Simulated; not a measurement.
# CH6B2Si: results and run times by method

CH6B2Si (SMILES C[B+]B[SiH2-]) has 10 atoms, and is taken here as neutral and with spin multiplicity 1. A run at the r²SCAN-D4/def2-SVP level (90 basis functions) finished in 6.6 s, on 1 thread of an AMD EPYC (Zen 3). Every run below took under ten seconds.

Neighbour distances include: B–Si 1.88 Å, B–C 1.55 Å, B–B 1.50 Å, Si–H 1.48 Å. Single points, computed with an electronic-structure code. Each run used 1 thread of an AMD EPYC (Zen 3).

| Method | Basis | Energy (hartree) | Wall time | Notes |
| --- | --- | --- | --- | --- |
| r²SCAN-D4 | def2-SVP (90 functions) | −380.57316 | 6.6 s | no search from other starts |
| HF | STO-3G (30 functions) | −375.10019 | 0.78 s |  |

No cost ratio is given, since the runs differ in settings.

The r²SCAN-D4/def2-SVP run was launched with `dft run input.yaml --threads 1 --pin off --max-ram 2610MiB --events-out events.jsonl --progress --plain --runs-dir runs`.

Each time is the wall time of a single run on a shared host, where other jobs can slow it. The program was a development build of December 2026, and later builds may differ in speed. Unless noted, its times include a search for a lower state from other starts. The results hold for the settings shown, and need not be converged.
